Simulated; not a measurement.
# Fe3Co: results and run times by method

The system is a crystal of composition Fe3Co. A relaxation of cell and atoms at the r²SCAN level (4 atoms, 6×6×6 k mesh) finished in 47 s, on 1 thread of an Intel Xeon Platinum 8488C (Sapphire Rapids). Every run below took under ten minutes.

Starting cell: 4 atoms, space group Pm-3m, edges of 3.565 Å, angles of 90°, 11.33 Å³ per atom. Relaxations of cell and atoms, run with an electronic-structure code. Further output: populations. Settings: spin-polarised.
- PBE (plane waves to 420 eV with PAW; 14×14×14 mesh): 5.0 min on 1 thread of an Intel Xeon Platinum 8259CL (Cascade Lake); relaxed volume 11.70 Å³/atom, no gap, net moment 9.28 μB
- r²SCAN (plane waves to 500 eV with PAW; 6×6×6 mesh): 47 s on 1 thread of an Intel Xeon Platinum 8488C (Sapphire Rapids); relaxed volume 11.74 Å³/atom, no gap, net moment 10.25 μB

No ratio is drawn from the two times, since the runs differ in hardware and settings.

The r²SCAN run was launched with `dft run input.yaml --threads 1 --pin off --max-ram 3072MiB --backend cpu --events-out ev --progress --plain --runs-dir out`.

Times are wall-clock times, each measured once on a shared host, where other jobs can slow it. The times of the program are those of a development build of December 2026. With spin, its times can include a search for a lower state. Some runs may not have reached the lowest state. Results belong to these settings; their convergence is not shown here.
